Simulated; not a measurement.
The cost of calculations on SiBr2Cl2

SiBr2Cl2 has 5 atoms, and is taken here with a charge of −1 and with spin multiplicity 2. A run at the PBE0/def2-TZVPD level (249 basis functions) took 21 s, on 2 threads of an Arm Neoverse V1. Every run below took under a minute.

Neighbour distances: Si–Br 2.20 Å, Si–Cl 2.04 Å. Single point, computed with an electronic-structure code. Settings: def2-TZVPD (249 functions); unrestricted; no search from other starts. PBE0 took 21 s on 2 threads of an Arm Neoverse V1. Result: energy −6357.43560 hartree.

Another geometry was used too. Neighbour distances: Si–Br 2.00 to 2.47 Å, Si–Cl 2.01 to 2.23 Å. The geometry need not be a minimum. Single point with forces, run with an electronic-structure code. Settings: def2-mTZVPP (153 functions); restricted open-shell. PBE took 3.3 s on 4 threads of an Arm Neoverse V2. Result: energy −6357.10669 hartree.

The PBE0/def2-TZVPD run was launched with:
    dft run input.yaml --threads 2 --pin off --max-ram 5220MiB --events-out events.jsonl --progress --plain --runs-dir runs

Times are wall-clock times, each measured once on a shared host, where other jobs can slow it. The times of the program are those of a development build of December 2026. Unless noted, its times include a search for a lower state from other starts. The results hold for the settings shown, and need not be converged.
